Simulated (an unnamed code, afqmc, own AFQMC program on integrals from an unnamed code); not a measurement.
What PBE and CCSD(T) cost for C3H8GeO

C3H8GeO has 13 atoms, and is taken here as neutral and with spin multiplicity 1. A run at the CCSD(T)/def2-TZVPP level (284 basis functions) took 7.0 s in the unnamed code, on one NVIDIA H100 GPU and 1 thread of an AMD EPYC 7R13 (Zen 3).

Neighbour distances include: Ge–O 1.79 Å, C–O 1.42 Å, C–C 1.52 Å, Ge–H 1.60 Å. Single points, run with the unnamed code. Each run used one NVIDIA H100 GPU and 1 thread of an AMD EPYC 7R13 (Zen 3).

Method   Basis                       Energy (hartree)  Correlation energy (hartree)  Wall time  Notes
PBE      def2-TZVP (220 functions)   −2270.86711       –                             12 s       unrestricted
r²SCAN   def2-TZVP (220 functions)   −2271.30603       –                             11 s       unrestricted
HF       def2-SVP (128 functions)    −2268.07454       –                             1.9 s      unrestricted
B3LYP    def2-TZVP (220 functions)   −2271.48749       –                             7.0 s      unrestricted
PBE0     def2-TZVP (220 functions)   −2270.93731       –                             7.5 s      unrestricted
ωB97M-V  def2-TZVP (220 functions)   −2271.22178       –                             13 s       unrestricted
B2PLYP   def2-TZVP (220 functions)   −2270.84893       –                             10 s       18 frozen orbitals; unrestricted
MP2      def2-QZVPP (557 functions)  −2269.53641       −0.92382                      7.0 s      18 frozen orbitals
CCSD(T)  def2-TZVPP (284 functions)  −2269.51081       −0.94976                      7.0 s      18 frozen orbitals

No ratio to PBE/def2-TZVP is drawn for the higher levels, because of different settings or searches for a lower state. A busy host probably lengthened the runs of PBE/def2-TZVP and r²SCAN/def2-TZVP.

The geometry is the same as above. Single point, run with afqmc (an in-house AFQMC program). Settings: def2-SVP (128 functions); 30 correlated electrons; integrals made beforehand. AFQMC/CISD (phaseless, with the CISD trial state; statistical error 0.32 millihartree) result: energy −2268.86095 hartree.

Another geometry was used too. Neighbour distances include: Ge–O 1.78 Å, C–O 1.42 Å, C–C 1.51 Å, Ge–H 1.60 Å. Single points, run with the unnamed code. Settings: def2-TZVPP (284 functions). Hardware for each run: 4 threads of an AMD EPYC 7R43 (Zen 3).

Method   Energy (hartree)  Correlation energy (hartree)  HOMO–LUMO gap (eV)  Wall time  Notes
LDA      −2266.60547       –                             2.45                2.4 s
RPA@PBE  −2270.11619       −1.62720                      –                   13 s       13 frozen orbitals

At the same numerical settings on the same kind of machine, RPA@PBE took about 5.5 times as long as LDA.

The CCSD(T)/def2-TZVPP run was launched with:
    dft run in.yaml --threads 1 --pin off --events-out ev --progress --plain --max-ram 16896MiB --backend cuda --devices 0, --max-vram 18GiB

Each time is the wall time of a single run on a shared host, where other jobs can slow it. Other jobs may have used the GPU too. The unnamed code was a development build of December 2026, and later builds may differ in speed. Unless noted, its times include a search for a lower state from other starts. The results hold for the settings shown, and need not be converged.
